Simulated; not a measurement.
# How long does CCSD(T) take for Si2PH6F2?

Si2PH6F2 (SMILES F[SiH2][PH2+][SiH2]F) has 11 atoms, and is taken here with a charge of +1 and with spin multiplicity 1. A run at the CCSD(T)/def2-SVP level (112 basis functions) took 12 s, on 2 threads of an Intel Xeon Platinum 8259CL (Cascade Lake). Every run below took under a minute.

Neighbour distances: Si–P 2.33 Å, Si–F 1.60 Å, P–H 1.41 Å, Si–H 1.47 Å. Single points, computed with an electronic-structure code. Each one ran with 2 threads of an Intel Xeon Platinum 8259CL (Cascade Lake).
- MP2 (def2-TZVPP, 272 functions; 17 frozen orbitals): 12 s; energy −1121.87843 hartree, correlation energy −0.88390 hartree
- CCSD(T) (def2-SVP, 112 functions; 17 frozen orbitals): 12 s; energy −1121.14286 hartree, correlation energy −0.74901 hartree

No ratio is drawn from the two times, since the runs differ in settings.

Another geometry was used too. Neighbour distances: Si–P 2.32 Å, Si–F 1.59 Å, P–H 1.38 Å, Si–H 1.45 Å. Single point, computed with an electronic-structure code. Settings: def2-SVP (112 functions); no search from other starts. r²SCAN-D4 took 2.3 s on 2 threads of an Intel Xeon Platinum 8259CL (Cascade Lake). Result: energy −1122.85086 hartree, HOMO–LUMO gap 6.60 eV.

The CCSD(T)/def2-SVP run was launched with `dft run input.yaml --threads 2 --pin off --max-ram 4350MiB --events-out events.jsonl --progress --plain --runs-dir runs`.

Each time is the wall time of a single run on a host shared with other jobs, which makes it rough. The times of the program are those of a development build of December 2026. Unless noted, its times include a search for a lower state from other starts. The results hold for the settings shown, and need not be converged.
